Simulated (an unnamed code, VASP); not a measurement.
# Timings for Na3Ga: PBE and r²SCAN

The system is a crystal of composition Na3Ga. A run at the r²SCAN level (8 atoms, 4×4×4 k mesh) needed 6.4 min in VASP, with 1 MPI rank on an AMD EPYC (Zen 5).

Starting cell: 8 atoms, space group P6_3/mmc, edges of 6.868, 6.868 and 5.674 Å, angles of 90°, 90° and 120°, 28.97 Å³ per atom. Relaxation of cell and atoms, computed with the unnamed code. Settings: plane waves to 420 eV with PAW; a 6×6×8 k mesh; no spin polarisation; PBE. Result: relaxed volume 28.26 Å³/atom, no gap.

Another cell: 8 atoms, space group P6_3/mmc, edges of 6.793, 6.793 and 5.492 Å, angles of 90°, 90° and 120°, 27.43 Å³ per atom. Single point with forces and stress, run with VASP 6.6.1. Settings: plane waves to 550 eV with PAW (Ga_d, Na_pv); a 4×4×4 k mesh; no spin polarisation. r²SCAN took 6.4 min with 1 MPI rank on an AMD EPYC (Zen 5). Result: no gap, pressure −0.1 GPa.

The time of r²SCAN includes a first step with PBE, which took 74 s.

Each step of the r²SCAN run was launched with `mpirun -np 1 vasp_std > vasp.out`.

Times are wall-clock times, each measured once on a shared host, where other jobs can slow it. Results belong to these settings; their convergence is not shown here.
